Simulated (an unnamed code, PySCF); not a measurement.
# How long does CCSD(T) take for C4H5BO3?

C4H5BO3 (SMILES OB(O)c1ccoc1) has 13 atoms, and is taken here as neutral and with spin multiplicity 1. A run at the CCSD(T)/def2-SVP level (137 basis functions) finished in 34 s in the unnamed code, on 4 threads of an Arm Neoverse V1.

Neighbour distances include: C–O 1.35 to 1.36 Å, B–O 1.37 Å, C–C 1.36 to 1.45 Å, B–C 1.55 Å. Single points, run with the unnamed code. Each one ran with 4 threads of an Arm Neoverse V1.

| Method | Basis | Energy (hartree) | Correlation energy (hartree) | Wall time | Notes |
| --- | --- | --- | --- | --- | --- |
| MP2 | def2-TZVPP (318 functions) | −405.34544 | −1.42881 | 9.0 s | 8 frozen orbitals |
| CCSD(T) | def2-SVP (137 functions) | −404.66889 | −1.22499 | 34 s | 8 frozen orbitals |

No cost ratio is given, since the runs differ in settings.

Another geometry was used too. Neighbour distances include: C–O 1.34 to 1.35 Å, B–O 1.35 to 1.36 Å, C–C 1.36 to 1.43 Å, B–C 1.57 Å. NMR calculation with field gradients, computed with PySCF 2.14.0 (with in-house routines). Settings: pcSseg-1 (161 functions); density fitting; PBE0. Result: mean C shielding 50.6 ppm, mean H shielding 25.56 ppm, HOMO–LUMO gap 6.59 eV.

Another geometry was used too. Neighbour distances include: C–O 1.34 to 1.35 Å, B–O 1.36 Å, C–C 1.36 to 1.43 Å, B–C 1.56 Å. Single point, run with the unnamed code. Settings: def2-SVP (137 functions); no search from other starts. r²SCAN-D4 took 1.7 s on 4 threads of an Arm Neoverse V1. Result: energy −405.53231 hartree.

The CCSD(T)/def2-SVP run was launched with `dft run input.yaml --threads 4 --pin off --max-ram 7830MiB --events-out events.jsonl --progress --plain --runs-dir runs`.

Times are wall-clock times, each measured once on a host shared with other jobs, which makes it rough. The times of the unnamed code are those of a development build of December 2026. Unless noted, its times include a search for a lower state from other starts. The results hold for the settings shown, and need not be converged.
